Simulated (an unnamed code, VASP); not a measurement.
# How long does PBEsol0 take for NiSi2?

The system is a crystal of composition NiSi2. A run at the PBEsol0 level (3 atoms, 5×5×5 k mesh) finished in 30 s in the unnamed code, on one NVIDIA H100 GPU and 2 threads of an AMD EPYC 7R13 (Zen 3).

Cell: 3 atoms, space group Fm-3m, edges of 3.823 Å, angles of 60°, 13.17 Å³ per atom. Single points with forces and stress, run with the unnamed code.

| Method | Basis | k mesh | Gap (eV) | Pressure (GPa) | Net moment (μB) | Wall time | Hardware | Notes |
| --- | --- | --- | --- | --- | --- | --- | --- | --- |
| PBE | PAW, 420 eV | 14×14×14 | none | 3.4 | – | 6.0 s | 1 thread, Arm Neoverse V1 | no spin polarisation; also populations |
| PBEsol | PAW, 420 eV | 14×14×14 | none | −1.3 | – | 5.2 s | 1 thread, Arm Neoverse V1 | no spin polarisation; also populations |
| r²SCAN | PAW, 500 eV | 6×6×6 | none | −0.9 | – | 4.2 s | 1 thread, Intel Xeon Platinum 8259CL (Cascade Lake) | no spin polarisation |
| PBEsol0 | PAW, 420 eV | 5×5×5 | none | −4.6 | 0.10 | 30 s | 1 × NVIDIA H100 + 2 threads, AMD EPYC 7R13 (Zen 3) | spin-polarised; also fields on a grid |

No ratio to PBE is drawn for r²SCAN or PBEsol0, since the runs differ in hardware and settings.

The starting cell is the same as above. Relaxations of cell and atoms, run with VASP 6.6.1. Settings: plane waves to 600 eV with PAW (Ni, Si); a 12×12×12 k mesh; no spin polarisation. Each one ran with 1 MPI rank on an Intel Xeon 6975P-C (Granite Rapids).

| Method | Relaxed volume (Å³/atom) | Gap (eV) |
| --- | --- | --- |
| AM05 | 12.96 | none |
| r²SCAN | 12.98 | none |

The r²SCAN (VASP) run was launched with `mpirun -np 1 vasp_std > vasp.out`.

Each time is the wall time of a single run on a host shared with other jobs, which makes it rough. Other jobs may have used the GPU too. The unnamed code was a development build of December 2026, and later builds may differ in speed. With spin, its times can include a search for a lower state. Some runs may not have reached the lowest state. Results belong to these settings; their convergence is not shown here.
